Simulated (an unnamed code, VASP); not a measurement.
# Al4P4O: PBE and r²SCAN

The system is a slab of composition Al4P4O. A run at the r²SCAN level (9 atoms, 7×5×1 k mesh) finished in 24 s in the unnamed code, on 4 threads of an AMD EPYC 9R45 (Zen 5).

Cell: 9 atoms, edges of 7.853, 7.853 and 15.509 Å, angles of 90°, 90° and 120°. Single point with forces, stress and populations, run with VASP 6.6.1. Settings: plane waves to 520 eV with PAW (Al, O, P); a 6×6×1 k mesh; spin-polarised; PBE-D3(BJ). Result: gap 1.62 eV, largest force 0.626 eV/Å.

The forces show that the atoms are well away from equilibrium.

Another structure of this composition: 9 atoms, edges of 3.874, 5.479 and 24.811 Å, angles of 90°. Single point with forces, stress, populations and fields on a grid, computed with the unnamed code. Settings: plane waves to 500 eV with PAW; a 7×5×1 k mesh; spin-polarised. r²SCAN took 24 s on 4 threads of an AMD EPYC 9R45 (Zen 5). Result: gap 0.11 eV, largest force 2.228 eV/Å, net moment 1.99 μB.

The forces show that the atoms are well away from equilibrium.

The r²SCAN run was launched with `dft run input.yaml --threads 4 --pin off --max-ram 10240MiB --backend cpu --events-out ev --progress --plain --runs-dir out`.

Times are wall-clock times, each measured once on a host shared with other jobs, which makes it rough. The unnamed code was a development build of December 2026, and later builds may differ in speed. With spin, its times can include a search for a lower state. Gaps lie between the cell's highest filled and lowest empty level on the k mesh. Some runs may not have reached the lowest state. The results hold for the settings shown, and need not be converged.
